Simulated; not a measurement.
# C3H6Mg: results and run times by method

C3H6Mg has 10 atoms, and is taken here as neutral and with spin multiplicity 3, which need not be its ground state. A run at the PBE0-D4/def2-TZVP level (161 basis functions) needed 3.7 s, on 4 threads of an Arm Neoverse V1.

Neighbour distances: Mg–C 2.10 Å, C–C 1.35 Å, C–H 1.11 Å. Single points, computed with an electronic-structure code. Settings: def2-TZVP (161 functions); unrestricted; no search from other starts. Each run used 4 threads of an Arm Neoverse V1.

| Method | Energy (hartree) | Wall time | Notes |
| --- | --- | --- | --- |
| PBE-D4 | −317.56733 | 4.9 s | started from an earlier run |
| r²SCAN-D4 | −317.75549 | 8.5 s | started from an earlier run |
| PBE0-D4 | −317.60103 | 3.7 s |  |

No ratio to PBE-D4 is drawn for r²SCAN-D4 or PBE0-D4, because of different settings or a start from an earlier run.

The PBE0-D4 run was launched with `dft run in.yaml --threads 4 --pin off --events-out ev --progress --plain --max-ram 3916MiB`.

Each time is the wall time of a single run on a shared host, where other jobs can slow it. The times of the program are those of a development build of December 2026. Results belong to these settings; their convergence is not shown here.
